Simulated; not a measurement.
# BSiH3Se at 2 levels of theory: results, times and hardware

BSiH3Se (SMILES B[Se]#[SiH]) has 6 atoms, and is taken here as neutral and with spin multiplicity 1. A run at the r²SCAN-D4/def2-SVP level (79 basis functions) took 0.92 s, on 2 threads of an Arm Neoverse V2. Every run below took under ten seconds.

Neighbour distances: Si–Se 2.34 Å, B–Se 1.87 Å, Si–H 1.49 Å, B–H 1.17 Å. Single points, run with an electronic-structure code. Each run used 2 threads of an Arm Neoverse V2.

| Method | Basis | Energy (hartree) | Wall time | Notes |
| --- | --- | --- | --- | --- |
| r²SCAN-D4 | def2-SVP (79 functions) | −2717.19747 | 0.92 s | no search from other starts |
| HF | STO-3G (35 functions) | −2685.25602 | 0.12 s |  |

No ratio is drawn from the two times, since the runs differ in settings.

The r²SCAN-D4/def2-SVP run was launched with `dft run input.yaml --threads 2 --pin off --max-ram 4350MiB --events-out events.jsonl --progress --plain --runs-dir runs`.

Times are wall-clock times, each measured once on a shared host, where other jobs can slow it. The program was a development build of December 2026, and later builds may differ in speed. Unless noted, its times include a search for a lower state from other starts. Results belong to these settings; their convergence is not shown here.
